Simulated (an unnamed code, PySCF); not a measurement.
# Timings for C2H8N2: PBE, CCSD(T) and more

C2H8N2 (SMILES CNNC) has 12 atoms, and is taken here as neutral and with spin multiplicity 3, which need not be its ground state. A run at the CCSD(T)/cc-pVDZ level (96 basis functions) needed 3.6 min in the unnamed code, on 1 thread of an Arm Neoverse V2. Every run below took under five minutes.

Neighbour distances: N–N 1.41 Å, C–N 1.45 Å, N–H 1.01 Å, C–H 1.09 to 1.10 Å. Single points, run with the unnamed code. Settings: cc-pVDZ (96 functions); unrestricted. Hardware for each run: 1 thread of an Arm Neoverse V2.

| Method | Energy (hartree) | Correlation energy (hartree) | Wall time | Notes |
| --- | --- | --- | --- | --- |
| BLYP | −190.16216 | – | 31 s |  |
| PBE | −190.01014 | – | 31 s |  |
| r²SCAN | −190.13201 | – | 2.0 min |  |
| HF | −189.01023 | – | 14 s |  |
| B3LYP | −190.24897 | – | 49 s |  |
| CAM-B3LYP | −190.13256 | – | 67 s |  |
| PBE0 | −190.01839 | – | 59 s |  |
| B2PLYP | −190.02051 | – | 22 s | 4 frozen orbitals |
| MP2 | −189.61593 | −0.60571 | 13 s | 4 frozen orbitals |
| RPA@PBE | −190.01466 | −1.08632 | 51 s | 4 frozen orbitals |
| CCSD(T) | −189.69601 | −0.68578 | 3.6 min | 4 frozen orbitals |

No ratio to PBE is drawn for the higher levels, because of different settings or searches for a lower state. MP2 gives 88 % of the correlation energy of CCSD(T).

Another geometry was used too. Neighbour distances: N–N 1.41 Å, C–N 1.46 Å, N–H 1.02 Å, C–H 1.09 to 1.10 Å. Single points, run with PySCF 2.14.0. Settings: cc-pVDZ (96 functions); unrestricted. Each run used 1 thread of an Arm Neoverse V1.

| Method | Energy (hartree) | Dipole (D) |
| --- | --- | --- |
| PBE | −190.02453 | 0.53 |
| r²SCAN | −190.14746 | 0.92 |
| B3LYP | −190.26386 | 0.50 |

The CCSD(T) run was launched with `dft run job.yaml --threads 1 --pin off --max-ram 3480MiB --events-out events.jsonl --progress --plain --runs-dir runs`.

Times are wall-clock times, each measured once on a shared host, where other jobs can slow it. The unnamed code was a development build of December 2026, and later builds may differ in speed. Unless noted, its times include a search for a lower state from other starts. Results belong to these settings; their convergence is not shown here.
